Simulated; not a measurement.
# How long does r²SCAN take for C5H4N2O2?

C5H4N2O2 (SMILES O=COc1ccnnc1) has 13 atoms, and is taken here as neutral and with spin multiplicity 1. A run at the r²SCAN-D4/def2-SVP level (146 basis functions) took 2.1 s, on 4 threads of an Arm Neoverse V1. Every run below took under ten seconds.

Neighbour distances include: C–O 1.19 to 1.38 Å, N–N 1.29 Å, C–N 1.32 Å, C–C 1.39 to 1.40 Å. Single points, run with an electronic-structure code. Each one ran with 4 threads of an Arm Neoverse V1.
- r²SCAN-D4 (def2-SVP, 146 functions; no search from other starts): 2.1 s; energy −452.25962 hartree
- HF (STO-3G, 49 functions): 0.22 s; energy −444.42785 hartree

No ratio is drawn from the two times, since the runs differ in settings.

The r²SCAN-D4/def2-SVP run was launched with `dft run input.yaml --threads 4 --pin off --max-ram 7830MiB --events-out events.jsonl --progress --plain --runs-dir runs`.

Times are wall-clock times, each measured once on a host shared with other jobs, which makes it rough. The times of the program are those of a development build of December 2026. Unless noted, its times include a search for a lower state from other starts. The results hold for the settings shown, and need not be converged.
